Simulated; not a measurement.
# Timings for CH5AlBeSn: HF and r²SCAN

CH5AlBeSn has 9 atoms, and is taken here as neutral and with spin multiplicity 1. A run at the r²SCAN-D4/def2-SVP level (92 basis functions) needed 5.4 s, on 1 thread of an Intel Xeon at 2.5 GHz (Skylake/Cascade Lake).

Neighbour distances include: Al–Sn 2.73 Å, Sn–C 2.35 Å, Be–Sn 2.45 Å, Al–C 1.95 Å. Single points, run with an electronic-structure code. Hardware for each run: 1 thread of an Intel Xeon at 2.5 GHz (Skylake/Cascade Lake).
- r²SCAN-D4 (def2-SVP, 92 functions; no search from other starts; core potential): 5.4 s; energy −512.41370 hartree
- HF (STO-3G, 51 functions): 2.1 s; energy −6256.99410 hartree

No cost ratio is given, since the runs differ in settings.

The r²SCAN-D4/def2-SVP run was launched with `dft run input.yaml --threads 1 --pin off --max-ram 2610MiB --events-out events.jsonl --progress --plain --runs-dir runs`.

Times are wall-clock times, each measured once on a host shared with other jobs, which makes it rough. The program was a development build of December 2026, and later builds may differ in speed. Unless noted, its times include a search for a lower state from other starts. The results hold for the settings shown, and need not be converged.
